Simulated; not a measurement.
# How long does HSE06 take for W23Se48?

The system is a supercell of composition W23Se48. A run at the HSE06 level (71 atoms, 1×1×1 shifted k mesh) needed 40 s, on one NVIDIA H100 GPU and 4 threads of an AMD EPYC 7R13 (Zen 3), building on an earlier run. Every run below took under a minute.

Cell: 71 atoms, edges of 11.258, 11.258 and 12.826 Å, angles of 90°, 90° and 120°, 19.83 Å³ per atom. Single points with forces, computed with an electronic-structure code. Settings: no spin polarisation. Hardware for each run: one NVIDIA H100 GPU and 4 threads of an AMD EPYC 7R13 (Zen 3).

| Method | Basis | k mesh | Gap (eV) | Largest force (eV/Å) | Wall time | Notes |
| --- | --- | --- | --- | --- | --- | --- |
| PBE | PAW (an earlier set), 420 eV | 2×2×2 shifted | 0.27 | 0.179 | 15 s | started from an earlier run; also populations and analysis of states |
| r²SCAN | PAW (an earlier set), 500 eV | 2×2×2 shifted | 0.35 | 0.460 | 7.2 s |  |
| HSE06 | PAW (an earlier set), 420 eV | 1×1×1 shifted | 0.73 | 0.585 | 40 s | started from an earlier run; also populations and analysis of states |

No ratio to PBE is drawn for r²SCAN or HSE06, since the runs differ in settings.

Each time is the wall time of a single run on a host shared with other jobs, which makes it rough. Other jobs may have used the GPU too. The program was a development build of December 2026, and later builds may differ in speed. Gaps lie between the cell's highest filled and lowest empty level on the k mesh. The results hold for the settings shown, and need not be converged.
